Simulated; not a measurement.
# Al2Cl6: results and run times by method

Al2Cl6 has 8 atoms, and is taken here with a charge of +1 and with spin multiplicity 2. A run at the CCSD(T)/def2-SVP level (144 basis functions) finished in 1.8 min, on 4 threads of an Arm Neoverse V1, building on an earlier run. Every run below took under five minutes.

Neighbour distances: Al–Cl 2.09 to 2.29 Å. Single points, computed with an electronic-structure code. Settings: unrestricted; no search from other starts. Hardware for each run: 4 threads of an Arm Neoverse V1.

| Method | Basis | Energy (hartree) | Correlation energy (hartree) | Wall time | Notes |
| --- | --- | --- | --- | --- | --- |
| PBE-D4 | def2-TZVP (296 functions) | −3244.86829 | – | 12 s | started from an earlier run |
| PBE0-D4 | def2-TZVP (296 functions) | −3245.11066 | – | 42 s |  |
| B2PLYP | def2-TZVP (296 functions) | −3245.20983 | – | 50 s | 40 frozen orbitals; started from an earlier run |
| CCSD(T) | def2-SVP (144 functions) | −3240.87956 | −0.99112 | 1.8 min | 40 frozen orbitals; started from an earlier run |

No ratio to PBE-D4/def2-TZVP is drawn for PBE0-D4/def2-TZVP, B2PLYP/def2-TZVP or CCSD(T)/def2-SVP, because of different settings or a start from an earlier run.

The CCSD(T)/def2-SVP run was launched with `dft run in.yaml --threads 4 --pin off --events-out ev --progress --plain --max-ram 4787MiB`.

Each time is the wall time of a single run on a host shared with other jobs, which makes it rough. The times of the program are those of a development build of December 2026. The results hold for the settings shown, and need not be converged.
